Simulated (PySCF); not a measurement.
# What ωB97X-D and PBE0 cost for C6H8F3P

C6H8F3P (SMILES C#CCP(CC)C(F)(F)F) has 18 atoms, and is taken here as neutral and with spin multiplicity 1. An NMR calculation at the PBE0/pcSseg-1 level (217 basis functions) needed 42 s in PySCF, on 1 thread of an Arm Neoverse V2. Every run below took under a minute.

Neighbour distances: C–P 1.85 to 1.89 Å, C–F 1.34 Å, C–C 1.21 to 1.52 Å, C–H 1.07 to 1.10 Å. NMR calculations, computed with PySCF 2.14.0 (with in-house routines). Settings: pcSseg-1 (217 functions); density fitting. Each one ran with 1 thread of an Arm Neoverse V2.

| Method | Mean C shielding (ppm) | Mean H shielding (ppm) | HOMO–LUMO gap (eV) | Wall time | Notes |
| --- | --- | --- | --- | --- | --- |
| PBE0 | 127.0 | 29.32 | 7.78 | 42 s | continuum solvent, chloroform; also field gradients |
| ωB97X-D | 127.5 | 29.60 | 11.39 | 50 s |  |

No cost ratio is given, since the runs differ in settings.

Times are wall-clock times, each measured once on a host shared with other jobs, which makes it rough. The results hold for the settings shown, and need not be converged.
